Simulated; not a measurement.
How long does r²SCAN take for DyGa2?

The system is a crystal of composition DyGa2. A run at the r²SCAN level (3 atoms, 10×10×8 k mesh) finished in 9.6 min, on 8 threads of an Arm Neoverse N1. Every run below took under ten minutes.

Cell: 3 atoms, space group P6/mmm, edges of 4.046, 4.046 and 4.380 Å, angles of 90°, 90° and 120°, 20.70 Å³ per atom. Single points with forces, stress and populations, computed with an electronic-structure code. Settings: spin-polarised.

Method    Basis        k mesh   Gap (eV)  Pressure (GPa)  Net moment (μB)  Wall time  Hardware                    Notes
PBE+U     PAW, 420 eV  4×4×3    none      3.5             5.00             6.7 s      4 threads, Arm Neoverse V1  U = 7 eV on Dy
PBEsol+U  PAW, 420 eV  4×4×3    none      −0.3            5.00             5.2 s      8 threads, Arm Neoverse V2  U = 6 eV on Dy
r²SCAN    PAW, 500 eV  10×10×8  none      4.5             4.84             9.6 min    8 threads, Arm Neoverse N1

No ratio to PBE+U is drawn for r²SCAN, since the runs differ in hardware and settings.

The r²SCAN run was launched with:
    dft run input.yaml --threads 8 --pin off --max-ram 15360MiB --backend cpu --events-out ev --progress --plain --runs-dir out

Times are wall-clock times, each measured once on a shared host, where other jobs can slow it. The program was a development build of December 2026, and later builds may differ in speed. With spin, its times can include a search for a lower state. The 4×4×3 mesh is coarse, and a denser one would cost more. Some runs may not have reached the lowest state. Results belong to these settings; their convergence is not shown here.
